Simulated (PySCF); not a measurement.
How long does PBE0 take for C5H8FNSi?

C5H8FNSi (SMILES C[SiH2]n1cccc1F) has 16 atoms, and is taken here as neutral and with spin multiplicity 1. An NMR calculation at the PBE0/pcSseg-1 level (183 basis functions) needed 25 s in PySCF, on 1 thread of an Arm Neoverse V1. Every run below took under a minute.

Neighbour distances include: Si–N 1.76 Å, Si–C 1.89 Å, C–F 1.34 Å, C–N 1.36 to 1.37 Å. NMR calculations, computed with PySCF 2.14.0 (with in-house routines). Settings: density fitting. Hardware for each run: 1 thread of an Arm Neoverse V1.

Method   Basis                     Mean C shielding (ppm)  Mean H shielding (ppm)  HOMO–LUMO gap (eV)  Wall time  Notes
HCTH407  cc-pVDZ (156 functions)   107.5                   28.12                   4.83                35 s
PBE0     pcSseg-1 (183 functions)  90.2                    27.96                   6.73                25 s       also field gradients
ωB97X    STO-3G (52 functions)     156.9                   30.30                   12.59               6.5 s

No ratio to HCTH407/cc-pVDZ is drawn for PBE0/pcSseg-1 or ωB97X/STO-3G, since the runs differ in settings.

Times are wall-clock times, each measured once on a shared host, where other jobs can slow it. Results belong to these settings; their convergence is not shown here.
